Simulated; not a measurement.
# What r²SCAN and CCSD(T) cost for C4H5BrN2

C4H5BrN2 (SMILES Cc1cnc(Br)[nH]1) has 12 atoms, and is taken here as neutral and with spin multiplicity 1. A run at the CCSD(T)/def2-SVP level (141 basis functions) took 55 s, on 2 threads of an Intel Xeon at 2.7 GHz. Every run below took under a minute.

Neighbour distances include: C–Br 1.86 Å, C–N 1.30 to 1.38 Å, C–C 1.38 to 1.48 Å, N–H 1.01 Å. Single points, run with an electronic-structure code. Each run used 2 threads of an Intel Xeon at 2.7 GHz.
- MP2 (def2-TZVPP, 304 functions; 15 frozen orbitals): 19 s; energy −2837.10878 hartree, correlation energy −1.32438 hartree
- CCSD(T) (def2-SVP, 141 functions; 15 frozen orbitals): 55 s; energy −2836.33478 hartree, correlation energy −1.16111 hartree

No cost ratio is given, since the runs differ in settings.

Another geometry was used too. Neighbour distances include: C–Br 1.86 Å, C–N 1.30 to 1.37 Å, C–C 1.37 to 1.48 Å, N–H 1.01 Å. Single point, run with an electronic-structure code. Settings: def2-SVP (141 functions); no search from other starts. r²SCAN-D4 took 5.8 s on 2 threads of an Intel Xeon at 2.7 GHz. Result: energy −2838.43096 hartree, HOMO–LUMO gap 5.26 eV.

The CCSD(T)/def2-SVP run was launched with `dft run input.yaml --threads 2 --pin off --max-ram 5220MiB --events-out events.jsonl --progress --plain --runs-dir runs`.

Times are wall-clock times, each measured once on a shared host, where other jobs can slow it. The program was a development build of December 2026, and later builds may differ in speed. Unless noted, its times include a search for a lower state from other starts. The results hold for the settings shown, and need not be converged.
